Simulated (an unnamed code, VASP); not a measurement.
# How long does HSE06 take for ScPb?

The system is a crystal of composition ScPb. A run at the HSE06 level (2 atoms, 3×3×3 k mesh) needed 98 s in VASP, with 1 MPI rank on an Intel Xeon Platinum 8488C (Sapphire Rapids).

Starting cell: 2 atoms, space group Pm-3m, edges of 3.248 Å, angles of 90°, 17.13 Å³ per atom. Relaxation of cell and atoms, run with the unnamed code. Settings: plane waves to 500 eV with PAW; a 6×6×6 k mesh; no spin polarisation; r²SCAN. Result: relaxed volume 24.67 Å³/atom, no gap.

Another cell: 2 atoms, space group Pm-3m, edges of 3.581 Å, angles of 90°, 22.96 Å³ per atom. Single point, run with VASP 6.6.1. Settings: plane waves to 400 eV with PAW (Pb_d, Sc_sv); a 3×3×3 k mesh; no spin polarisation. HSE06 took 98 s with 1 MPI rank on an Intel Xeon Platinum 8488C (Sapphire Rapids). Result: no gap, pressure 4.4 GPa.

The time of HSE06 includes a first step with PBE, which took 4.1 s.

Each step of the HSE06 run was launched with `mpirun -np 1 vasp_std > vasp.out`.

Each time is the wall time of a single run on a host shared with other jobs, which makes it rough. The 3×3×3 mesh is coarse, and a denser one would cost more. Results belong to these settings; their convergence is not shown here.
